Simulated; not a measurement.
# GaH4OCl: results and run times by method

GaH4OCl has 7 atoms, and is taken here as neutral and with spin multiplicity 1. A geometry optimisation at the B3LYP-D4/def2-SVPD level (120 basis functions) took 23 s, on 4 threads of an AMD EPYC 9R45 (Zen 5).

Neighbour distances at the start: Ga–O 1.80 Å, Ga–H 1.56 Å, Cl–H 1.34 Å, O–H 0.97 Å. No bond of normal length joins GaH3O and HCl, which come within 2.20 Å. Geometry optimisation, run with an electronic-structure code. Settings: def2-SVPD (120 functions). B3LYP-D4 took 23 s on 4 threads of an AMD EPYC 9R45 (Zen 5). Result: energy −2462.38668 hartree, dipole 3.84 D.

Neighbour distances at the start: Ga–O 1.80 Å, Ga–H 1.57 Å, Cl–H 1.34 Å, O–H 0.97 Å. No bond of normal length joins GaH3O and HCl, which come within 1.86 Å. Geometry optimisation, computed with an electronic-structure code. Settings: def2-SVP (84 functions). PBE-D4 took 75 s on 2 threads of an Arm Neoverse N1. Result: energy −2461.72517 hartree, dipole 3.34 D.

The B3LYP-D4/def2-SVPD run was launched with `dft run input.yaml --threads 4 --pin off --max-ram 5120MiB --backend cpu --events-out ev --progress --plain --runs-dir out`.

Each time is the wall time of a single run on a shared host, where other jobs can slow it. The times of the program are those of a development build of December 2026. Unless noted, its times include a search for a lower state from other starts. Results belong to these settings; their convergence is not shown here.
